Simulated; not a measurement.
# How long does r²SCAN take for C3H8OS?

C3H8OS (SMILES CC(C)(O)S) has 13 atoms, and is taken here as neutral and with spin multiplicity 3, which need not be its ground state. A run at the r²SCAN-D4/def2-SVP level (114 basis functions) finished in 2.5 s, on 2 threads of an Intel Xeon Platinum 8488C (Sapphire Rapids).

Neighbour distances include: C–S 1.85 Å, C–O 1.40 Å, C–C 1.53 Å, S–H 1.33 Å. Single point, computed with an electronic-structure code. Settings: def2-SVP (114 functions); unrestricted; no search from other starts. r²SCAN-D4 took 2.5 s on 2 threads of an Intel Xeon Platinum 8488C (Sapphire Rapids). Result: energy −591.94607 hartree.

Another geometry was used too. Neighbour distances include: C–S 1.81 Å, C–O 1.46 Å, C–C 1.47 to 1.50 Å, S–H 1.23 Å. The geometry need not be a minimum. Single point, computed with an electronic-structure code. Settings: 6-31G (65 functions); unrestricted. RPBE-D3(BJ) took 2.5 s on 4 threads of an Intel Xeon at 2.6 GHz. Result: energy −592.13179 hartree.

The r²SCAN-D4/def2-SVP run was launched with `dft run input.yaml --threads 2 --pin off --max-ram 5220MiB --events-out events.jsonl --progress --plain --runs-dir runs`.

Each time is the wall time of a single run on a host shared with other jobs, which makes it rough. The program was a development build of December 2026, and later builds may differ in speed. Unless noted, its times include a search for a lower state from other starts. Results belong to these settings; their convergence is not shown here.
